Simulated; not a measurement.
# NbSiH3O4Cl4 at 10 levels of theory: results, times and hardware

NbSiH3O4Cl4 has 13 atoms, and is taken here as neutral and with spin multiplicity 1. A run at the CCSD(T)/def2-TZVPP level took 39 s, on one NVIDIA H100 GPU and 4 threads of an AMD EPYC 7R13 (Zen 3). Every run below took under a minute.

Neighbour distances: Nb–Cl 2.27 to 2.34 Å, Nb–O 1.85 Å, Si–O 1.63 to 1.70 Å, O–H 0.96 to 0.97 Å. Single points, computed with an electronic-structure code. Settings: def2-TZVPP; core potential. Each one ran with one NVIDIA H100 GPU and 4 threads of an AMD EPYC 7R13 (Zen 3).

| Method | Energy (hartree) | Dipole (D) | Wall time | Notes |
| --- | --- | --- | --- | --- |
| LDA | −2481.39598 | 2.57 | 5.4 s | also forces |
| PBE-D4 | −2489.54386 | 2.63 | 6.2 s | also forces |
| B97M-V | −2490.08762 | 2.65 | 6.3 s | also forces |
| r²SCAN-D4 | −2490.47421 | 2.66 | 7.2 s | also forces |
| B3LYP-D4 | −2490.82763 | 2.54 | 5.4 s | also forces |
| PBE0-D4 | −2489.66090 | 2.58 | 4.7 s | also forces |
| ωB97M-V | −2490.42848 | 2.60 | 7.0 s | also forces |
| PBE-QIDH | −2489.13707 | – | 6.3 s |  |
| MP2 | −2487.50636 | – | 2.9 s |  |
| CCSD(T) | −2487.64332 | – | 39 s |  |

No ratio to PBE-D4 is drawn for the higher levels, because of different settings or a GPU on a shared host.

Each time is the wall time of a single run on a shared host, where other jobs can slow it. Other jobs may have used the GPU too. The program was a development build of December 2026, and later builds may differ in speed. Unless noted, its times include a search for a lower state from other starts. Results belong to these settings; their convergence is not shown here.
